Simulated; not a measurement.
GeH2Se2Cl2: results and run times by method

GeH2Se2Cl2 (SMILES Cl[Se][GeH]([Cl])[SeH]) has 7 atoms, and is taken here as neutral and with spin multiplicity 1. A run at the r²SCAN-D4/def2-SVP level (142 basis functions) finished in 4.2 s, on 2 threads of an Arm Neoverse V2. Every run below took under ten seconds.

Neighbour distances include: Ge–Se 2.36 to 2.41 Å, Se–Cl 2.13 Å, Ge–Cl 2.12 Å, Se–H 1.44 Å. Single points, run with an electronic-structure code. Each one ran with 2 threads of an Arm Neoverse V2.

Method     Basis                     Energy (hartree)  HOMO–LUMO gap (eV)  Wall time  Notes
r²SCAN-D4  def2-SVP (142 functions)  −7800.60335       3.03                4.2 s      no search from other starts
HF         STO-3G (74 functions)     −7709.33404       –                   0.80 s

No ratio is drawn from the two times, since the runs differ in settings.

The r²SCAN-D4/def2-SVP run was launched with:
    dft run input.yaml --threads 2 --pin off --max-ram 6090MiB --events-out events.jsonl --progress --plain --runs-dir runs

Each time is the wall time of a single run on a host shared with other jobs, which makes it rough. The times of the program are those of a development build of December 2026. Unless noted, its times include a search for a lower state from other starts. The results hold for the settings shown, and need not be converged.
